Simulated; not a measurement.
# CH7FGeOSi at 2 levels of theory: results, times and hardware

CH7FGeOSi (SMILES C[O][GeH]([F])[SiH3]) has 12 atoms, and is taken here as neutral and with spin multiplicity 1. A run at the r²SCAN-D4/def2-SVP level (127 basis functions) took 1.9 s, on 2 threads of an Intel Xeon Platinum 8375C (Ice Lake). Every run below took under ten seconds.

Neighbour distances include: Ge–Si 2.36 Å, Ge–F 1.80 Å, Ge–O 1.77 Å, C–O 1.41 Å. Single points, computed with an electronic-structure code. Each one ran with 2 threads of an Intel Xeon Platinum 8375C (Ice Lake).

| Method | Basis | Energy (hartree) | HOMO–LUMO gap (eV) | Wall time | Notes |
| --- | --- | --- | --- | --- | --- |
| r²SCAN-D4 | def2-SVP (127 functions) | −2583.25664 | 5.58 | 1.9 s | no search from other starts |
| HF | STO-3G (49 functions) | −2550.74845 | – | 0.34 s |  |

No cost ratio is given, since the runs differ in settings.

The r²SCAN-D4/def2-SVP run was launched with `dft run input.yaml --threads 2 --pin off --max-ram 5220MiB --events-out events.jsonl --progress --plain --runs-dir runs`.

Each time is the wall time of a single run on a shared host, where other jobs can slow it. The program was a development build of December 2026, and later builds may differ in speed. Unless noted, its times include a search for a lower state from other starts. Results belong to these settings; their convergence is not shown here.
